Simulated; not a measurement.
# CH7B2Si at 2 levels of theory: results, times and hardware

CH7B2Si has 11 atoms, and is taken here with a charge of +1 and with spin multiplicity 1. A run at the r²SCAN-D4/def2-SVP level (95 basis functions) finished in 0.74 s, on 2 threads of an Intel Xeon 6975P-C (Granite Rapids). Every run below took under ten seconds.

Neighbour distances include: Si–C 1.88 Å, B–Si 1.88 Å, B–B 1.72 Å, C–H 1.10 Å. Single points, run with an electronic-structure code. Each one ran with 2 threads of an Intel Xeon 6975P-C (Granite Rapids).
- r²SCAN-D4 (def2-SVP, 95 functions; no search from other starts): 0.74 s; energy −380.85383 hartree, HOMO–LUMO gap 2.90 eV
- HF (STO-3G, 31 functions): 0.10 s; energy −375.51853 hartree

No ratio is drawn from the two times, since the runs differ in settings.

The r²SCAN-D4/def2-SVP run was launched with `dft run input.yaml --threads 2 --pin off --max-ram 4350MiB --events-out events.jsonl --progress --plain --runs-dir runs`.

Times are wall-clock times, each measured once on a host shared with other jobs, which makes it rough. The times of the program are those of a development build of December 2026. Unless noted, its times include a search for a lower state from other starts. Results belong to these settings; their convergence is not shown here.
